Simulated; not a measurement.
# What PBE and HSE06 cost for CuAl36N36

The system is a supercell of composition CuAl36N36. A run at the HSE06 level (73 atoms, 1×1×1 shifted k mesh) finished in 4.9 min, on 8 threads of an Arm Neoverse V1, building on an earlier run. Every run below took under ten minutes.

Cell: 73 atoms, edges of 9.389, 9.389 and 10.035 Å, angles of 90°, 90° and 120°, 10.49 Å³ per atom. Single points with forces, run with an electronic-structure code. Settings: spin-polarised; total moment held. Each one ran with 8 threads of an Arm Neoverse V1.

| Method | Basis | k mesh | Gap (eV) | Largest force (eV/Å) | Net moment (μB) | Wall time | Notes |
| --- | --- | --- | --- | --- | --- | --- | --- |
| PBE | PAW (an earlier set), 420 eV | 2×2×2 shifted | 0.48 | 0.105 | 1.00 | 72 s | started from an earlier run; also populations, field gradients and analysis of states |
| r²SCAN | PAW (an earlier set), 500 eV | 1×1×1 shifted | 1.14 | 0.168 | 1.00 | 35 s |  |
| HSE06 | PAW (an earlier set), 420 eV | 1×1×1 shifted | 1.59 | 0.124 | 1.00 | 4.9 min | started from an earlier run; also populations, field gradients and analysis of states |

No ratio to PBE is drawn for r²SCAN or HSE06, since the runs differ in settings.

The HSE06 run was launched with `dft run input.yaml --threads 8 --pin off --max-ram 19783MiB --backend cpu --events-out ev --progress --plain --runs-dir out`.

Times are wall-clock times, each measured once on a shared host, where other jobs can slow it. The times of the program are those of a development build of December 2026. With spin, its times can include a search for a lower state. Gaps lie between the cell's highest filled and lowest empty level on the k mesh. The 1×1×1 mesh is coarse, and a denser one would cost more. The results hold for the settings shown, and need not be converged.
